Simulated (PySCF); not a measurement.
# The cost of calculations on C4H5BF2Ge

C4H5BF2Ge (SMILES FB(F)C1=[CH][GeH2][CH]=C1) has 13 atoms, and is taken here as neutral and with spin multiplicity 1. An NMR calculation at the PBE0/pcSseg-1 level (185 basis functions) needed 19 s in PySCF, on 1 thread of an Arm Neoverse V2.

Neighbour distances include: Ge–C 1.94 to 1.95 Å, B–F 1.32 Å, C–C 1.35 to 1.49 Å, B–C 1.55 Å. NMR calculations, computed with PySCF 2.14.0 (with in-house routines). Settings: pcSseg-1 (185 functions); density fitting. Each one ran with 1 thread of an Arm Neoverse V2.

| Method | Mean C shielding (ppm) | Mean H shielding (ppm) | HOMO–LUMO gap (eV) | Wall time | Notes |
| --- | --- | --- | --- | --- | --- |
| KT3 | 42.5 | 25.26 | 3.15 | 27 s |  |
| PBE0 | 29.6 | 24.78 | 5.02 | 19 s | continuum solvent, methanol |

No ratio is drawn from the two times, since the runs differ in settings.

Times are wall-clock times, each measured once on a shared host, where other jobs can slow it. Results belong to these settings; their convergence is not shown here.
